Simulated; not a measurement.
# CH2ClISi at 2 levels of theory: results, times and hardware

CH2ClISi (SMILES C=[Si](Cl)I) has 6 atoms, and is taken here as neutral and with spin multiplicity 3, which need not be its ground state. A run at the PBE0/def2-TZVPD level (203 basis functions) finished in 80 s, on 1 thread of an Intel Xeon at 2.5 GHz (Skylake/Cascade Lake). Every run below took under five minutes.

Neighbour distances: Si–I 2.40 Å, Si–Cl 2.04 Å, Si–C 1.70 Å, C–H 1.09 Å. Single point, computed with an electronic-structure code. Settings: def2-TZVPD (203 functions); unrestricted; core potential. PBE0 took 80 s on 1 thread of an Intel Xeon at 2.5 GHz (Skylake/Cascade Lake). Result: energy −1086.37428 hartree.

Another geometry was used too. Neighbour distances: Si–I 2.46 Å, Si–Cl 1.99 Å, Si–C 1.75 Å, C–H 1.07 Å. Single point, run with an electronic-structure code. Settings: def2-SVP (86 functions); unrestricted; no search from other starts; core potential. r²SCAN-D4 took 8.7 s on 1 thread of an Intel Xeon at 2.5 GHz (Skylake/Cascade Lake). Result: energy −1086.40860 hartree.

The PBE0/def2-TZVPD run was launched with `dft run input.yaml --threads 1 --pin off --max-ram 2610MiB --events-out events.jsonl --progress --plain --runs-dir runs`.

Times are wall-clock times, each measured once on a host shared with other jobs, which makes it rough. The program was a development build of December 2026, and later builds may differ in speed. Unless noted, its times include a search for a lower state from other starts. Results belong to these settings; their convergence is not shown here.
